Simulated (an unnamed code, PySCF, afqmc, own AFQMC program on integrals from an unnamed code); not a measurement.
# What PBE and CCSDT(Q) cost for Si2

Si2 has 2 atoms, and is taken here as neutral and with spin multiplicity 3, which need not be its ground state. A run at the CCSDT(Q)/cc-pV(Q+d)Z level (128 basis functions) took 13 s in the unnamed code, on one NVIDIA H100 GPU and 5 threads of an AMD EPYC 7R13 (Zen 3).

Neighbour distances: Si–Si 2.26 Å. Single points, run with the unnamed code.

| Method | Basis | Energy (hartree) | Correlation energy (hartree) | Wall time | Hardware | Notes |
| --- | --- | --- | --- | --- | --- | --- |
| BLYP | cc-pV(Q+d)Z (128 functions) | −578.88995 | – | 1.5 s | 1 × NVIDIA H100 + 5 threads, AMD EPYC 7R13 (Zen 3) | unrestricted |
| PBE | cc-pV(Q+d)Z (128 functions) | −578.58872 | – | 1.8 s | 1 × NVIDIA H100 + 5 threads, AMD EPYC 7R13 (Zen 3) | unrestricted |
| r²SCAN | cc-pV(Q+d)Z (128 functions) | −578.82159 | – | 2.0 s | 1 × NVIDIA H100 + 5 threads, AMD EPYC 7R13 (Zen 3) | unrestricted |
| HF | cc-pV(Q+d)Z (128 functions) | −577.78366 | – | 8.5 s | 1 thread, AMD EPYC 7R13 (Zen 3) | unrestricted |
| B3LYP | cc-pV(Q+d)Z (128 functions) | −578.91741 | – | 1.4 s | 1 × NVIDIA H100 + 5 threads, AMD EPYC 7R13 (Zen 3) | unrestricted |
| PBE0 | cc-pV(Q+d)Z (128 functions) | −578.63619 | – | 1.4 s | 1 × NVIDIA H100 + 5 threads, AMD EPYC 7R13 (Zen 3) | unrestricted |
| ωB97M-V | cc-pV(Q+d)Z (128 functions) | −578.84504 | – | 2.2 s | 1 × NVIDIA H100 + 5 threads, AMD EPYC 7R13 (Zen 3) | unrestricted |
| B2PLYP | cc-pV(Q+d)Z (128 functions) | −578.64218 | – | 1.9 s | 1 × NVIDIA H100 + 5 threads, AMD EPYC 7R13 (Zen 3) | 10 frozen orbitals; unrestricted |
| RPA@PBE | cc-pV(Q+d)Z (128 functions) | −578.12099 | −0.35719 | 2.1 s | 1 × NVIDIA H100 + 5 threads, AMD EPYC 7R13 (Zen 3) | 10 frozen orbitals; unrestricted |
| CCSD(T) | cc-pV(Q+d)Z (128 functions) | −577.99329 | −0.20962 | 6.0 s | 1 × NVIDIA H100 + 5 threads, AMD EPYC 7R13 (Zen 3) | 10 frozen orbitals; unrestricted |
| CCSDT(Q) | cc-pV(Q+d)Z (128 functions) | −577.99602 | −0.21235 | 13 s | 1 × NVIDIA H100 + 5 threads, AMD EPYC 7R13 (Zen 3) | 10 frozen orbitals; unrestricted |
| CCSDTQ | cc-pV(D+d)Z (46 functions) | −577.93428 | −0.17168 | 13 s | 1 × NVIDIA H100 + 5 threads, AMD EPYC 7R13 (Zen 3) | 10 frozen orbitals; unrestricted |
| full CI | cc-pV(D+d)Z (46 functions) | −577.93432 | – | 55 s | 1 × NVIDIA H100 + 5 threads, AMD EPYC 7R13 (Zen 3) | 10 frozen orbitals; restricted open-shell |

No ratio to PBE/cc-pV(Q+d)Z is drawn for the higher levels, because of different settings or searches for a lower state. CCSDT(Q)/cc-pV(Q+d)Z lies 2.73 millihartree below CCSD(T)/cc-pV(Q+d)Z.

Another geometry was used too. Neighbour distances: Si–Si 2.17 Å. Single points, run with PySCF 2.14.0. Settings: STO-6G (18 functions); unrestricted. Hardware for each run: 1 thread of an Intel Xeon Platinum 8488C (Sapphire Rapids).

| Method | Energy (hartree) | Correlation energy (hartree) | Notes |
| --- | --- | --- | --- |
| PBE | −576.33172 | – |  |
| r²SCAN | −576.60356 | – |  |
| PBE0 | −576.40300 | – |  |
| B2PLYP | −576.36359 | – | 10 frozen orbitals |
| MP2 | −575.62878 | −0.06355 | 10 frozen orbitals |
| CISD | −575.64278 | −0.07755 | 10 frozen orbitals |
| CCSD(T) | −575.64769 | −0.08246 | 10 frozen orbitals |
| CCSDT | −575.64858 | −0.08335 | 10 frozen orbitals |

No ratio to PBE is drawn for the higher levels, because of a very short run. CCSDT lies 0.89 millihartree below CCSD(T).

Another geometry was used too. Neighbour distances: Si–Si 2.29 Å. Single point, computed with afqmc (an in-house AFQMC program). Settings: 6-31G (26 functions); unrestricted; 8 correlated electrons; integrals made beforehand. AFQMC/CISD (phaseless, with the CISD trial state; statistical error 0.15 millihartree) result: energy −577.78527 hartree.

Another geometry was used too. Neighbour distances: Si–Si 2.25 Å. The geometry need not be a minimum. Single points, run with the unnamed code. Settings: cc-pVDZ (36 functions).

| Method | Energy (hartree) | Wall time | Hardware | Notes |
| --- | --- | --- | --- | --- |
| PBE | −578.56376 | 1.5 s | 1 thread, AMD EPYC 7R13 (Zen 3) | unrestricted |
| MRCISD+Q(4,4) | −577.92651 | 2.0 s | 1 thread, Arm Neoverse V1 | frozen core; restricted open-shell |

No cost ratio is given, since the runs differ in hardware and settings.

The CCSDT(Q)/cc-pV(Q+d)Z run was launched with `dft run in.yaml --threads 5 --pin off --events-out ev --progress --plain --max-ram 82944MiB --backend cuda --devices 0, --max-vram 75GiB`.

Each time is the wall time of a single run on a host shared with other jobs, which makes it rough. Other jobs may have used the GPU too. The times of the unnamed code are those of a development build of December 2026. Unless noted, its times include a search for a lower state from other starts. The results hold for the settings shown, and need not be converged.
